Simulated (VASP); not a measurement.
# The cost of calculations on NiGe3O4

The system is a crystal of composition NiGe3O4. A run at the r²SCAN level (8 atoms, 6×6×8 k mesh) needed 14 min in VASP, with 1 MPI rank on an Intel Xeon (Emerald Rapids).

Cell: 8 atoms, space group P4mm, edges of 5.142, 5.142 and 4.688 Å, angles of 90°, 15.50 Å³ per atom. Single points with forces and stress, run with VASP 6.6.1. Settings: a 6×6×8 k mesh; no spin polarisation.

| Method | Basis | Gap (eV) | Pressure (GPa) | Largest force (eV/Å) | Wall time | Hardware |
| --- | --- | --- | --- | --- | --- | --- |
| PBE | PAW (Ge_d, Ni, O), 520 eV | none | 0.3 | 0.057 | 3.2 min | 1 MPI rank, AMD EPYC (Zen 5) |
| r²SCAN | PAW (Ge_d, Ni, O), 660 eV | 0.17 | −4.4 | 0.485 | 14 min | 1 MPI rank, Intel Xeon (Emerald Rapids) |

No cost ratio is given, since the runs differ in hardware and settings. The time of r²SCAN includes a first step with PBE, which took 3.8 min.

Each step of the r²SCAN run was launched with `mpirun -np 1 vasp_std > vasp.out`.

Each time is the wall time of a single run on a host shared with other jobs, which makes it rough. Gaps are read on the k mesh, which can miss the band edges. The results hold for the settings shown, and need not be converged.
